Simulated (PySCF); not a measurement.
# How long does B3LYP take for C3H8BFO?

C3H8BFO (SMILES CBOC(C)F) has 14 atoms, and is taken here as neutral and with spin multiplicity 1. An NMR calculation at the B3LYP/pcSseg-1 level (142 basis functions) finished in 10 s in PySCF, on 1 thread of an Arm Neoverse V1. Every run below took under a minute.

Neighbour distances include: C–F 1.37 Å, C–O 1.39 Å, B–O 1.36 Å, C–C 1.50 Å. NMR calculations, computed with PySCF 2.14.0 (with in-house routines). Settings: pcSseg-1 (142 functions); density fitting.
- OPBE: 17 s on 1 thread of an Arm Neoverse V1; mean C shielding 141.5 ppm, mean H shielding 28.96 ppm, HOMO–LUMO gap 5.95 eV
- PBE: 18 s on 1 thread of an Arm Neoverse V1; mean C shielding 134.5 ppm, mean H shielding 28.92 ppm, HOMO–LUMO gap 5.83 eV
- B3LYP: 10 s on 1 thread of an Arm Neoverse V1; mean C shielding 134.2 ppm, mean H shielding 29.16 ppm, HOMO–LUMO gap 7.91 eV
- PBE0: 8.8 s on 1 thread of an Arm Neoverse V2; mean C shielding 140.1 ppm, mean H shielding 29.04 ppm, HOMO–LUMO gap 8.36 eV

At the same numerical settings on the same kind of machine, B3LYP took about 0.57 times as long as PBE. A ratio under one can come from fewer iterations or a quieter host. No ratio to PBE is drawn for PBE0, since the runs differ in hardware.

Each time is the wall time of a single run on a shared host, where other jobs can slow it. The results hold for the settings shown, and need not be converged.
